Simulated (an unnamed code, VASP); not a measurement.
# How long does r²SCAN take for Sc3AlSn?

The system is a crystal of composition Sc3AlSn. A relaxation of cell and atoms at the r²SCAN level (5 atoms, 4×4×4 k mesh) finished in 47 s in the unnamed code, on 1 thread of an Arm Neoverse V2.

Starting cell: 5 atoms, space group Pm-3m, edges of 4.610 Å, angles of 90°, 19.60 Å³ per atom. Relaxation of cell and atoms, computed with the unnamed code. Settings: plane waves to 500 eV with PAW; a 4×4×4 k mesh; no spin polarisation. r²SCAN took 47 s on 1 thread of an Arm Neoverse V2. Result: relaxed volume 26.09 Å³/atom, no gap.

Starting cell: 5 atoms, space group Pm-3m, edges of 4.940 Å, angles of 90°, 24.11 Å³ per atom. Relaxation of cell and atoms, run with VASP 6.6.1. Settings: plane waves to 500 eV with PAW (Al, Sc_sv, Sn_d); a 5×5×5 k mesh; no spin polarisation; PBEsol. Result: relaxed volume 25.30 Å³/atom, no gap.

The r²SCAN run was launched with `dft run input.yaml --threads 1 --pin off --max-ram 2560MiB --backend cpu --events-out ev --progress --plain --runs-dir out`.

Each time is the wall time of a single run on a shared host, where other jobs can slow it. The times of the unnamed code are those of a development build of December 2026. The results hold for the settings shown, and need not be converged.
